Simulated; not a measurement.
# How long does r²SCAN take for BSi4?

The system is a crystal of composition BSi4. A run at the r²SCAN level (10 atoms, 6×8×6 k mesh) finished in 2.1 min, on 1 thread of an Arm Neoverse N1. Every run below took under ten minutes.

Cell: 10 atoms, space group P2_1/c, edges of 5.033, 4.517 and 6.209 Å, angles of 90°, 102.7° and 90°, 13.77 Å³ per atom. Single points with forces and stress, computed with an electronic-structure code. Settings: a 6×8×6 k mesh; no spin polarisation. Each run used 1 thread of an Arm Neoverse N1.

| Method | Basis | Gap (eV) | Pressure (GPa) | Largest force (eV/Å) | Wall time | Notes |
| --- | --- | --- | --- | --- | --- | --- |
| PBE | PAW, 420 eV | none | 0.0 | 0.002 | 7.5 min | also bands on a path, DOS, Bader charges, populations and fields on a grid |
| r²SCAN | PAW, 500 eV | none | −0.9 | 0.147 | 2.1 min |  |

No cost ratio is given, since the runs differ in settings.

The r²SCAN run was launched with `dft run input.yaml --threads 1 --pin off --max-ram 2560MiB --backend cpu --events-out ev --progress --plain --runs-dir out`.

Times are wall-clock times, each measured once on a shared host, where other jobs can slow it. The program was a development build of December 2026, and later builds may differ in speed. The results hold for the settings shown, and need not be converged.
